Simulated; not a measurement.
# What PBE and RPA@PBE cost for Pb3Se2F2

Pb3Se2F2 has 7 atoms, and is taken here as neutral and with spin multiplicity 1. A run at the RPA@PBE/def2-TZVP level (308 basis functions) needed 28 s, on 4 threads of an Intel Xeon Platinum 8259CL (Cascade Lake), building on an earlier run.

Neighbour distances: Pb–Pb 3.47 Å, Pb–Se 2.84 to 2.92 Å, Pb–F 2.24 to 2.42 Å. Single points, run with an electronic-structure code. Settings: def2-TZVP (308 functions); no search from other starts; core potential; started from an earlier run. Hardware for each run: 4 threads of an Intel Xeon Platinum 8259CL (Cascade Lake).

| Method | Energy (hartree) | Correlation energy (hartree) | HOMO–LUMO gap (eV) | Dipole (D) | Wall time | Notes |
| --- | --- | --- | --- | --- | --- | --- |
| BLYP-D4 | −5581.88791 | – | 3.37 | – | 9.0 s |  |
| PBE-D4 | −5581.07432 | – | 3.49 | – | 9.0 s |  |
| r²SCAN-D4 | −5582.03774 | – | 3.95 | 2.12 | 24 s | also forces |
| B3LYP-D4 | −5582.14928 | – | 4.60 | – | 21 s |  |
| BHLYP-D4 | −5581.40958 | – | 6.42 | – | 26 s |  |
| PBE0-D4 | −5581.10928 | – | 5.03 | – | 26 s |  |
| MP2 | −5576.71821 | −2.25804 | – | – | 36 s | 32 frozen orbitals |
| RPA@PBE | −5577.34321 | −3.02229 | – | – | 28 s | 32 frozen orbitals |

No ratio to PBE-D4 is drawn for the higher levels, because of different settings or a start from an earlier run.

The RPA@PBE run was launched with `dft run in.yaml --threads 4 --pin off --events-out ev --progress --plain --max-ram 8704MiB`.

Times are wall-clock times, each measured once on a host shared with other jobs, which makes it rough. The times of the program are those of a development build of December 2026. Results belong to these settings; their convergence is not shown here.
